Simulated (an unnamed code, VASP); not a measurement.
# Zr5O8: results and run times by method

The system is a slab of composition Zr5O8. A run at the r²SCAN level (13 atoms, 7×7×1 k mesh) needed 14 min in VASP, with 1 MPI rank on an Intel Xeon Platinum 8488C (Sapphire Rapids).

Cell: 13 atoms, edges of 3.599, 3.599 and 25.179 Å, angles of 90°. Single point with forces, stress and fields on a grid, run with VASP 6.6.1. Settings: plane waves to 520 eV with PAW (O, Zr_sv); a 7×7×1 k mesh; no spin polarisation. r²SCAN took 14 min with 1 MPI rank on an Intel Xeon Platinum 8488C (Sapphire Rapids). Result: gap 0.26 eV, largest force 0.055 eV/Å.

The time of r²SCAN includes a first step with PBE, which took 2.5 min.

Another structure of this composition, at the start: 13 atoms, edges of 3.617, 3.617 and 25.232 Å, angles of 90°. Relaxation of the atoms, run with the unnamed code. Further output: fields on a grid. Settings: plane waves to 420 eV with PAW; a 7×7×1 k mesh; no spin polarisation; PBE. Result: gap 0.11 eV.

Each step of the r²SCAN run was launched with `mpirun -np 1 vasp_std > vasp.out`.

Times are wall-clock times, each measured once on a shared host, where other jobs can slow it. The unnamed code was a development build of December 2026. Gaps lie between the cell's highest filled and lowest empty level on the k mesh. The results hold for the settings shown, and need not be converged.
